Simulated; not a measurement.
# The cost of calculations on MnSn3

The system is a crystal of composition MnSn3. A run at the r²SCAN level (4 atoms, 10×10×10 k mesh) finished in 36 s, on 1 thread of an Arm Neoverse V1.

Cell: 4 atoms, space group Pm-3m, edges of 4.514 Å, angles of 90°, 23.00 Å³ per atom. Single points with forces and stress, computed with an electronic-structure code. Settings: a 10×10×10 k mesh; no spin polarisation. Each run used 1 thread of an Arm Neoverse V1.

| Method | Basis | Gap (eV) | Pressure (GPa) | Wall time |
| --- | --- | --- | --- | --- |
| PBEsol | PAW, 420 eV | none | −6.6 | 11 s |
| r²SCAN | PAW, 500 eV | none | −5.1 | 36 s |

No cost ratio is given, since the runs differ in settings.

The r²SCAN run was launched with `dft run input.yaml --threads 1 --pin off --max-ram 2560MiB --backend cpu --events-out ev --progress --plain --runs-dir out`.

Times are wall-clock times, each measured once on a host shared with other jobs, which makes it rough. The times of the program are those of a development build of December 2026. The results hold for the settings shown, and need not be converged.
